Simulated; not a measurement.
# Timings for In5Ga3As8: PBEsol and HSE06

The system is a periodic cell of composition In5Ga3As8. A run at the HSE06 level (64 atoms, 1×1×1 shifted k mesh) took 46 s, on one NVIDIA GB200 GPU and 8 threads of an Arm Neoverse V2. Every run below took under a minute.

Cell: 64 atoms, space group P1, edges of 11.849 Å, angles of 90°, 26.00 Å³ per atom. Single point with forces, populations and analysis of states, run with an electronic-structure code. Settings: plane waves to 420 eV with PAW; a 1×1×1 shifted k mesh; no spin polarisation; symmetry off. HSE06 took 46 s on one NVIDIA GB200 GPU and 8 threads of an Arm Neoverse V2. Result: largest force 0.072 eV/Å.

At one k point in this cell, the results of HSE06 may be off.

Starting cell: 64 atoms, space group P1, edges of 11.850 Å, angles of 90°, 26.00 Å³ per atom. Relaxation of the atoms and part of the cell, run with an electronic-structure code. Further output: populations. Settings: plane waves to 420 eV with PAW; a 1×1×1 shifted k mesh; no spin polarisation; symmetry off. PBEsol took 6.6 s on one NVIDIA GB200 GPU and 8 threads of an Arm Neoverse V2. Result: relaxed volume 26.00 Å³/atom, gap 1.06 eV.

The HSE06 run was launched with `dft run in.yaml --threads 8 --pin off --max-ram 118750MiB --runs-dir r --events-out ev --progress --plain --backend cuda --devices 0, --max-vram 170GiB`.

Each time is the wall time of a single run on a shared host, where other jobs can slow it. Other jobs may have used the GPU too. The program was a development build of December 2026, and later builds may differ in speed. Gaps are read on the k mesh, which can miss the band edges. Results belong to these settings; their convergence is not shown here.
